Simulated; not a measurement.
# What PBE and r²SCAN cost for YRhGe

The system is a crystal of composition YRhGe. A run at the r²SCAN level (12 atoms, 5×8×5 k mesh) took 7.2 min, on 1 thread of an AMD EPYC 7R43 (Zen 3), building on an earlier run.

Starting cell: 12 atoms, space group Pnma, edges of 6.922, 4.294 and 7.563 Å, angles of 90°, 18.73 Å³ per atom. Relaxations of cell and atoms, run with an electronic-structure code. Settings: plane waves to 420 eV with PAW; a 6×10×6 k mesh; no spin polarisation. Hardware for each run: 1 thread of an Arm Neoverse V2.

| Method | Relaxed volume (Å³/atom) | Gap (eV) | Wall time | Notes |
| --- | --- | --- | --- | --- |
| PBE | 18.97 | none | 14 min |  |
| PBEsol | 18.23 | none | 16 min | also fields on a grid |

No cost ratio is given, since the runs differ in settings.

Another cell: 12 atoms, space group Pnma, edges of 6.961, 4.336 and 7.496 Å, angles of 90°, 18.86 Å³ per atom. Single point with forces, stress, bands on a path, DOS, Bader charges, populations and fields on a grid, run with an electronic-structure code. Settings: plane waves to 500 eV with PAW; a 5×8×5 k mesh; no spin polarisation; started from an earlier run. r²SCAN took 7.2 min on 1 thread of an AMD EPYC 7R43 (Zen 3). Result: no gap, pressure −0.4 GPa, largest force 0.182 eV/Å.

The r²SCAN run was launched with `dft run input.yaml --threads 1 --pin off --max-ram 2560MiB --backend cpu --events-out ev --progress --plain --runs-dir out`.

Each time is the wall time of a single run on a shared host, where other jobs can slow it. The times of the program are those of a development build of December 2026. The results hold for the settings shown, and need not be converged.
